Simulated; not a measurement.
# What r²SCAN and CCSD(T) cost for C4H10GeS

C4H10GeS (SMILES C=C(C)[CH2][GeH2][SH]) has 16 atoms, and is taken here as neutral and with spin multiplicity 1. A run at the CCSD(T)/def2-SVP level (156 basis functions) needed 39 s, on 4 threads of an Arm Neoverse V1.

Neighbour distances include: Ge–S 2.23 Å, Ge–C 1.98 Å, C–C 1.35 to 1.50 Å, Ge–H 1.54 Å. Single points, computed with an electronic-structure code. Each run used 4 threads of an Arm Neoverse V1.
- MP2 (def2-TZVPP, 354 functions; 18 frozen orbitals): 11 s; energy −2631.39032 hartree, correlation energy −1.12040 hartree
- CCSD(T) (def2-SVP, 156 functions; 18 frozen orbitals): 39 s; energy −2630.72076 hartree, correlation energy −1.02420 hartree

No cost ratio is given, since the runs differ in settings.

Another geometry was used too. Neighbour distances include: Ge–S 2.20 Å, Ge–C 2.01 Å, C–C 1.33 to 1.50 Å, Ge–H 1.51 to 1.52 Å. Single point, run with an electronic-structure code. Settings: def2-SVP (156 functions); no search from other starts. r²SCAN-D4 took 2.3 s on 4 threads of an Arm Neoverse V1. Result: energy −2633.01320 hartree.

The CCSD(T)/def2-SVP run was launched with `dft run input.yaml --threads 4 --pin off --max-ram 7830MiB --events-out events.jsonl --progress --plain --runs-dir runs`.

Each time is the wall time of a single run on a host shared with other jobs, which makes it rough. The program was a development build of December 2026, and later builds may differ in speed. Unless noted, its times include a search for a lower state from other starts. Results belong to these settings; their convergence is not shown here.
